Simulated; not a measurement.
The cost of calculations on C5H3Cl2N

C5H3Cl2N (SMILES N#CC1=CC(Cl)(Cl)C1) has 11 atoms, and is taken here as neutral and with spin multiplicity 1. A run at the CCSD(T)/def2-SVP level (135 basis functions) needed 17 s, on 4 threads of an Arm Neoverse V2. Every run below took under a minute.

Neighbour distances: C–Cl 1.80 Å, C–N 1.16 Å, C–C 1.35 to 1.57 Å, C–H 1.09 to 1.10 Å. Single points, run with an electronic-structure code. Hardware for each run: 4 threads of an Arm Neoverse V2.

Method   Basis                       Energy (hartree)  Correlation energy (hartree)  Wall time  Notes
MP2      def2-TZVPP (312 functions)  −1165.92176       −1.34927                      7.2 s      16 frozen orbitals
CCSD(T)  def2-SVP (135 functions)    −1165.14264       −1.16511                      17 s       16 frozen orbitals

No cost ratio is given, since the runs differ in settings.

Another geometry was used too. Neighbour distances: C–Cl 1.78 Å, C–N 1.15 Å, C–C 1.34 to 1.55 Å, C–H 1.07 to 1.09 Å. Single point, computed with an electronic-structure code. Settings: def2-SVP (135 functions); no search from other starts. r²SCAN-D4 took 1.6 s on 4 threads of an Arm Neoverse V2. Result: energy −1166.73972 hartree.

The CCSD(T)/def2-SVP run was launched with:
    dft run input.yaml --threads 4 --pin off --max-ram 7830MiB --events-out events.jsonl --progress --plain --runs-dir runs

Times are wall-clock times, each measured once on a shared host, where other jobs can slow it. The times of the program are those of a development build of December 2026. Unless noted, its times include a search for a lower state from other starts. The results hold for the settings shown, and need not be converged.
